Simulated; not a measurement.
Timings for Si2H6Cl: PBE, CCSD(T) and more

Si2H6Cl has 9 atoms, and is taken here with a charge of −1 and with spin multiplicity 1. A run at the CCSD(T)/def2-TZVPPD level (249 basis functions) took 36 s, on 4 threads of an Intel Xeon Platinum 8488C (Sapphire Rapids). Every run below took under a minute.

Neighbour distances: Si–Cl 2.65 to 2.66 Å, Si–Si 2.32 Å, Si–H 1.49 to 1.52 Å. Single points, run with an electronic-structure code. Settings: def2-TZVPPD (249 functions). Hardware for each run: 4 threads of an Intel Xeon Platinum 8488C (Sapphire Rapids).

Method     Energy (hartree)  Correlation energy (hartree)  HOMO–LUMO gap (eV)  Wall time  Notes
PBE-D4     −1042.39628       –                             –                   1.2 s
r²SCAN-D4  −1042.80426       –                             –                   2.2 s
B3LYP-D4   −1042.97168       –                             –                   2.1 s
PBE0-D4    −1042.49563       –                             5.63                1.9 s
ωB97M-V    −1042.80243       –                             –                   4.9 s
CCSD(T)    −1041.50258       −0.57408                      –                   36 s       15 frozen orbitals

At the same numerical settings on the same kind of machine, r²SCAN-D4 took about 1.8 times as long as PBE-D4, ωB97M-V about 3.9 times and CCSD(T) about 29 times.

The CCSD(T) run was launched with:
    dft run in.yaml --threads 4 --pin off --events-out ev --progress --plain --max-ram 9574MiB

Each time is the wall time of a single run on a host shared with other jobs, which makes it rough. The program was a development build of December 2026, and later builds may differ in speed. Unless noted, its times include a search for a lower state from other starts. The results hold for the settings shown, and need not be converged.
